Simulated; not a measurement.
What PBE and HSE06 cost for Ga6N7H24

Ga6N7H24 has 37 atoms, and is taken here as neutral and with spin multiplicity 2. A run at the HSE06-D4/def2-TZVP level (649 basis functions) took 11 s, on one NVIDIA H100 GPU and 2 threads of an AMD EPYC 7R13 (Zen 3), building on an earlier run.

Neighbour distances: Ga–N 1.98 to 2.09 Å, Ga–H 1.56 to 1.58 Å, N–H 1.03 to 1.04 Å. Single points, computed with an electronic-structure code. Settings: def2-TZVP (649 functions); unrestricted; no search from other starts; density fitting. Each run used one NVIDIA H100 GPU and 2 threads of an AMD EPYC 7R13 (Zen 3).

Method    Energy (hartree)  Wall time  Notes
PBE-D4    −11945.01265      5.5 s      started from an earlier run
HSE06-D4  −11945.25398      11 s       started from an earlier run
PBE0-D4   −11945.28084      7.0 s

No ratio to PBE-D4 is drawn for HSE06-D4 or PBE0-D4, because of different settings or a start from an earlier run.

The HSE06-D4 run was launched with:
    dft run in.yaml --threads 2 --pin off --events-out ev --progress --plain --max-ram 20480MiB --backend cuda --devices 0, --max-vram 18GiB

Each time is the wall time of a single run on a host shared with other jobs, which makes it rough. Other jobs may have used the GPU too. The program was a development build of December 2026, and later builds may differ in speed. Results belong to these settings; their convergence is not shown here.
